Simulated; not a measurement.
# How long does r²SCAN take for C2H4Ga2?

C2H4Ga2 has 8 atoms, and is taken here as neutral and with spin multiplicity 1. A run at the r²SCAN-D4/def2-SVP level (112 basis functions) finished in 1.2 s, on 2 threads of an Intel Xeon 6975P-C (Granite Rapids). Every run below took under ten seconds.

Neighbour distances include: Ga–Ga 2.69 Å, Ga–C 1.96 Å, C–C 1.21 Å, Ga–H 1.66 to 1.67 Å. Single points, computed with an electronic-structure code. Each one ran with 2 threads of an Intel Xeon 6975P-C (Granite Rapids).

| Method | Basis | Energy (hartree) | HOMO–LUMO gap (eV) | Wall time | Notes |
| --- | --- | --- | --- | --- | --- |
| r²SCAN-D4 | def2-SVP (112 functions) | −3927.61593 | 4.16 | 1.2 s | no search from other starts |
| HF | STO-3G (50 functions) | −3878.69665 | – | 2.3 s |  |

No ratio is drawn from the two times, since the runs differ in settings.

The r²SCAN-D4/def2-SVP run was launched with `dft run input.yaml --threads 2 --pin off --max-ram 4350MiB --events-out events.jsonl --progress --plain --runs-dir runs`.

Each time is the wall time of a single run on a host shared with other jobs, which makes it rough. The times of the program are those of a development build of December 2026. Unless noted, its times include a search for a lower state from other starts. Results belong to these settings; their convergence is not shown here.
